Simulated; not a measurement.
# How long does r²SCAN take for CCl2SiSn?

CCl2SiSn (SMILES Cl[C]=[Si]=[Sn+][Cl]) has 5 atoms, and is taken here with a charge of +1 and with spin multiplicity 2. A run at the r²SCAN-D4/def2-SVP level (94 basis functions) finished in 3.3 s, on 2 threads of an Intel Xeon Platinum 8375C (Ice Lake). Every run below took under ten seconds.

Neighbour distances: Sn–Cl 2.33 Å, Sn–Si 2.80 Å, C–Cl 1.61 Å, Si–C 1.74 Å. Single points, run with an electronic-structure code. Settings: unrestricted. Each run used 2 threads of an Intel Xeon Platinum 8375C (Ice Lake).
- r²SCAN-D4 (def2-SVP, 94 functions; no search from other starts; core potential): 3.3 s; energy −1461.52358 hartree
- HF (STO-3G, 59 functions): 8.1 s; energy −7195.20680 hartree

No cost ratio is given, since the runs differ in settings. ⟨S²⟩ of the unrestricted determinant reaches 1.57, against 0.75 for a pure spin state.

The r²SCAN-D4/def2-SVP run was launched with `dft run input.yaml --threads 2 --pin off --max-ram 4350MiB --events-out events.jsonl --progress --plain --runs-dir runs`.

Each time is the wall time of a single run on a host shared with other jobs, which makes it rough. The program was a development build of December 2026, and later builds may differ in speed. Unless noted, its times include a search for a lower state from other starts. The results hold for the settings shown, and need not be converged.
